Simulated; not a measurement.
# What PBEsol and r²SCAN cost for Ba3SrSn4O12

The system is a periodic cell of composition Ba3SrSn4O12. A run at the r²SCAN level (40 atoms, 1×1×1 shifted k mesh) needed 19 s, on 7 threads of an Arm Neoverse V2. Every run below took under a minute.

Starting cell: 40 atoms, edges of 8.212 Å, angles of 90°, 13.85 Å³ per atom. Relaxation of the atoms and part of the cell, computed with an electronic-structure code. Further output: populations. Settings: plane waves to 420 eV with PAW; a 1×1×1 shifted k mesh; no spin polarisation; symmetry off. PBEsol took 40 s on 7 threads of an Arm Neoverse V2. Result: relaxed volume 13.85 Å³/atom, gap 2.66 eV.

Another cell: 40 atoms, space group P1, edges of 8.212 Å, angles of 90°, 13.85 Å³ per atom. Single point with forces, populations and analysis of states, run with an electronic-structure code. Settings: plane waves to 500 eV with PAW; a 1×1×1 shifted k mesh; no spin polarisation; symmetry off. r²SCAN took 19 s on 7 threads of an Arm Neoverse V2. Result: gap 3.37 eV, largest force 0.128 eV/Å.

The r²SCAN run was launched with `dft run in.yaml --threads 7 --pin off --max-ram 13300MiB --runs-dir r --events-out ev --progress --plain`.

Times are wall-clock times, each measured once on a shared host, where other jobs can slow it. The program was a development build of December 2026, and later builds may differ in speed. Gaps are read on the k mesh, which can miss the band edges. The 1×1×1 mesh is coarse, and a denser one would cost more. The results hold for the settings shown, and need not be converged.
